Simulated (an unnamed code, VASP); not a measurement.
# How long does HSE06 take for H2?

The system is a periodic cell of composition H2. A run at the HSE06 level (2 atoms, 1×1×1 k mesh) took 4.4 s in the unnamed code, on 1 thread of an Intel Xeon at 2.3 GHz.

Cell: 2 atoms, edges of 8.000 Å, angles of 90°. Single points with forces, run with the unnamed code. Settings: plane waves to 600 eV with PAW; a 1×1×1 k mesh; no spin polarisation. Hardware for each run: 1 thread of an Intel Xeon at 2.3 GHz.

| Method | Gap (eV) | Largest force (eV/Å) | Wall time |
| --- | --- | --- | --- |
| PBE | 10.00 | 0.008 | 1.4 s |
| PBEsol | 9.87 | 0.284 | 1.1 s |
| r²SCAN | 11.19 | 0.309 | 3.6 s |
| HSE06 | 11.26 | 0.192 | 4.4 s |

At the same numerical settings on the same kind of machine, r²SCAN took about 2.6 times as long as PBE, and HSE06 about 3.1 times. From PBE to HSE06 the gap goes from 10.00 to 11.26 eV.

Another structure of this composition, at the start: 2 atoms, edges of 12.000, 12.300 and 12.600 Å, angles of 90°. Relaxations of the atoms, computed with VASP 6.6.1. Settings: a 1×1×1 k mesh; no spin polarisation.

| Method | Basis | Gap (eV) | Hardware |
| --- | --- | --- | --- |
| LDA | PAW (H), 450 eV | 10.04 | 1 MPI rank, AMD EPYC (Zen 5) |
| r²SCAN | PAW (H), 520 eV | 10.92 | 1 MPI rank, Intel Xeon Platinum 8375C (Ice Lake) |

The HSE06 run was launched with `dft run input.yaml --threads 1 --pin off --max-ram 2867MiB --backend cpu --events-out ev --progress --plain --runs-dir out`.

Times are wall-clock times, each measured once on a shared host, where other jobs can slow it. The times of the unnamed code are those of a development build of December 2026. Gaps lie between the cell's highest filled and lowest empty level on the k mesh. The 1×1×1 mesh is coarse, and a denser one would cost more. Results belong to these settings; their convergence is not shown here.
